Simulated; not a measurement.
# The cost of calculations on CH4B2O

CH4B2O has 8 atoms, and is taken here as neutral and with spin multiplicity 1. A run at the CCSD(T)/def2-TZVPP level (180 basis functions) took 26 s, on 2 threads of an Arm Neoverse V2.

Neighbour distances include: B–O 1.31 Å, B–C 1.35 to 1.37 Å, O–H 0.96 Å, B–H 1.17 Å. No bond of normal length joins CH2B2O and H2, which come within 3.10 Å. Single points, run with an electronic-structure code. Settings: def2-TZVPP (180 functions). Each one ran with 2 threads of an Arm Neoverse V2.
- PBE-D4: 1.1 s; energy −165.22116 hartree
- r²SCAN-D4: 2.2 s; energy −165.34089 hartree
- B3LYP-D4: 1.6 s; energy −165.46379 hartree
- PBE0-D4: 1.4 s; energy −165.23073 hartree, HOMO–LUMO gap 5.81 eV
- ωB97M-V: 5.5 s; energy −165.36638 hartree
- CCSD(T) (4 frozen orbitals): 26 s; energy −165.07902 hartree, correlation energy −0.64798 hartree

With matching settings and hardware, r²SCAN-D4 took about 2.0 times as long as PBE-D4, ωB97M-V about 5.0 times and CCSD(T) about 24 times.

The CCSD(T) run was launched with `dft run in.yaml --threads 2 --pin off --events-out ev --progress --plain --max-ram 4352MiB`.

Each time is the wall time of a single run on a shared host, where other jobs can slow it. The program was a development build of December 2026, and later builds may differ in speed. Unless noted, its times include a search for a lower state from other starts. Results belong to these settings; their convergence is not shown here.
